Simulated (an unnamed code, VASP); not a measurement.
# CdSiN2: results and run times by method

The system is a crystal of composition CdSiN2. A run at the HSE06 level (8 atoms, 6×4×4 k mesh) needed 1.7 min in the unnamed code, on one NVIDIA H100 GPU and 2 threads of an AMD EPYC 7R13 (Zen 3).

Cell: 8 atoms, space group Pmc2_1, edges of 3.022, 5.950 and 5.273 Å, angles of 90°, 11.85 Å³ per atom. Single points with forces, stress and bands on a path, computed with the unnamed code. Settings: no spin polarisation.
- PBE (plane waves to 420 eV with PAW; 8×4×6 mesh): 15 s on 2 threads of an AMD EPYC 7R13 (Zen 3); gap 1.19 eV, pressure 4.6 GPa, largest force 0.142 eV/Å
- r²SCAN (plane waves to 500 eV with PAW; 8×4×6 mesh; also fields on a grid): 21 s on 2 threads of an AMD EPYC 7R13 (Zen 3); gap 1.54 eV, pressure 0.0 GPa, largest force 0.003 eV/Å
- HSE06 (plane waves to 420 eV with PAW; 6×4×4 mesh): 1.7 min on one NVIDIA H100 GPU and 2 threads of an AMD EPYC 7R13 (Zen 3); gap 2.41 eV, pressure −0.8 GPa, largest force 0.121 eV/Å
- PBE0 (plane waves to 420 eV with PAW; 6×4×4 mesh): 1.7 min on one NVIDIA H100 GPU and 2 threads of an AMD EPYC 7R13 (Zen 3); gap 3.13 eV, pressure −0.9 GPa, largest force 0.119 eV/Å

No ratio to PBE is drawn for r²SCAN, HSE06 or PBE0, since the runs differ in hardware or settings.

Starting cell: 8 atoms, space group Pmc2_1, edges of 3.020, 5.912 and 5.276 Å, angles of 90°, 11.78 Å³ per atom. Relaxation of cell and atoms, computed with VASP 6.6.1. Settings: plane waves to 660 eV with PAW (Cd, N, Si); an 8×4×4 k mesh; no spin polarisation; r²SCAN+rVV10. Result: relaxed volume 11.83 Å³/atom, gap 1.51 eV.

r²SCAN+rVV10 includes a first relaxation with PBE.

Each step of the r²SCAN+rVV10 run was launched with `mpirun -np 1 vasp_std > vasp.out`.

Each time is the wall time of a single run on a shared host, where other jobs can slow it. Other jobs may have used the GPU too. The unnamed code was a development build of December 2026, and later builds may differ in speed. Gaps are read on the k mesh, which can miss the band edges. Results belong to these settings; their convergence is not shown here.
